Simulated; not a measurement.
# Si2H4OF: results and run times by method

Si2H4OF (SMILES F[SiH2]O[SiH2+]) has 8 atoms, and is taken here with a charge of +1 and with spin multiplicity 1. A run at the CCSD(T)/def2-TZVP level (160 basis functions) took 27 s, on 2 threads of an Intel Xeon Platinum 8259CL (Cascade Lake). Every run below took under a minute.

Neighbour distances: Si–F 1.61 Å, Si–O 1.58 to 1.74 Å, Si–H 1.47 Å. Single points, computed with an electronic-structure code. Each run used 2 threads of an Intel Xeon Platinum 8259CL (Cascade Lake).
- PBE0 (def2-TZVPD, 202 functions; also forces): 6.3 s; energy −755.95829 hartree, HOMO–LUMO gap 5.88 eV
- CCSD(T) (def2-TZVP, 160 functions; 12 frozen orbitals): 27 s; energy −755.20802 hartree, correlation energy −0.73817 hartree

No cost ratio is given, since the runs differ in settings.

Another geometry was used too. Neighbour distances: Si–F 1.59 Å, Si–O 1.55 to 1.74 Å, Si–H 1.44 to 1.45 Å. Single point, computed with an electronic-structure code. Settings: def2-SVP (84 functions); no search from other starts. r²SCAN-D4 took 1.1 s on 2 threads of an Intel Xeon Platinum 8259CL (Cascade Lake). Result: energy −755.80865 hartree, HOMO–LUMO gap 4.22 eV.

The CCSD(T)/def2-TZVP run was launched with `dft run input.yaml --threads 2 --pin off --max-ram 4350MiB --events-out events.jsonl --progress --plain --runs-dir runs`.

Times are wall-clock times, each measured once on a shared host, where other jobs can slow it. The program was a development build of December 2026, and later builds may differ in speed. Unless noted, its times include a search for a lower state from other starts. Results belong to these settings; their convergence is not shown here.
